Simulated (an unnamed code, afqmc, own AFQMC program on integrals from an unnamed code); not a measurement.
Timings for SiP: PBE, full CI and more

SiP has 2 atoms, and is taken here as neutral and with spin multiplicity 4, which need not be its ground state. A run at the full CI/6-31G level (26 basis functions) needed 23 s in the unnamed code, on 1 thread of an Arm Neoverse V1.

Neighbour distances: Si–P 2.34 Å. The geometry need not be a minimum. Single points, run with the unnamed code.

Method         Basis                   Energy (hartree)  Correlation energy (hartree)  Wall time  Hardware                                             Notes
PBE            6-31G (26 functions)    −630.33000        –                             2.9 s      1 thread, Arm Neoverse V1                            unrestricted
r²SCAN         6-31G (26 functions)    −630.57735        –                             7.0 s      1 thread, Arm Neoverse V1                            unrestricted
HF             6-31G (26 functions)    −629.50445        –                             0.57 s     1 thread, Arm Neoverse V1                            unrestricted
B3LYP          6-31G (26 functions)    −630.66987        –                             1.8 s      1 thread, Arm Neoverse V1                            unrestricted
HSE06          6-31G (26 functions)    −630.37080        –                             3.1 s      1 thread, Arm Neoverse V1                            unrestricted
PBE0           6-31G (26 functions)    −630.38364        –                             1.2 s      1 thread, Arm Neoverse V1                            unrestricted
B2PLYP         6-31G (26 functions)    −630.34772        –                             1.3 s      1 thread, Arm Neoverse V1                            10 frozen orbitals; unrestricted
MP2            6-31G (26 functions)    −629.56040        −0.05595                      0.63 s     1 thread, Arm Neoverse V1                            no frozen orbitals; unrestricted
RPA@PBE        6-31G (26 functions)    −629.62938        −0.13866                      5.5 s      1 thread, Arm Neoverse V1                            10 frozen orbitals; unrestricted
MRCISD+Q(7,5)  6-31G (26 functions)    −629.58186        –                             1.6 s      1 thread, Arm Neoverse V1                            restricted open-shell
CCSD(T)        6-31G (26 functions)    −629.57423        −0.06978                      2.3 s      1 thread, Arm Neoverse V1                            10 frozen orbitals; unrestricted
CCSD(T)        cc-pVDZ (36 functions)  −629.74772        −0.16996                      5.5 s      1 thread, AMD EPYC 7R13 (Zen 3)                      10 frozen orbitals; unrestricted; also forces
CCSDT          cc-pVDZ (36 functions)  −629.74914        −0.17138                      48 s       1 thread, Intel Xeon Platinum 8259CL (Cascade Lake)  10 frozen orbitals; unrestricted; also forces
CCSDT(Q)       6-31G (26 functions)    −629.57492        −0.07047                      4.9 s      1 thread, Arm Neoverse V1                            10 frozen orbitals; unrestricted
CCSDTQ         6-31G (26 functions)    −629.57494        −0.07049                      26 s       1 thread, Arm Neoverse V1                            10 frozen orbitals; unrestricted
full CI        6-31G (26 functions)    −629.58661        –                             23 s       1 thread, Arm Neoverse V1                            10 frozen orbitals; restricted open-shell
full CI        6-31G (26 functions)    −629.58661        –                             6.0 s      1 × NVIDIA H100 + 1 thread, AMD EPYC 7R13 (Zen 3)    10 frozen orbitals; restricted open-shell

No ratio to PBE/6-31G is drawn for the higher levels, because of different hardware or settings or searches for a lower state. CCSDTQ/6-31G lies 0.71 millihartree below CCSD(T)/6-31G.

The geometry is the same as above. Single point, run with afqmc (an in-house AFQMC program). Settings: 6-31G (26 functions); unrestricted; 9 correlated electrons; integrals made beforehand. AFQMC/HF (phaseless, with the HF trial state; statistical error 0.55 millihartree) result: energy −629.57412 hartree.

The full CI/6-31G (CPU) run was launched with:
    dft run in.yaml --threads 1 --pin off --events-out ev --progress --plain --max-ram 2393MiB

Times are wall-clock times, each measured once on a shared host, where other jobs can slow it. Other jobs may have used the GPU too. The unnamed code was a development build of December 2026, and later builds may differ in speed. Unless noted, its times include a search for a lower state from other starts. The results hold for the settings shown, and need not be converged.
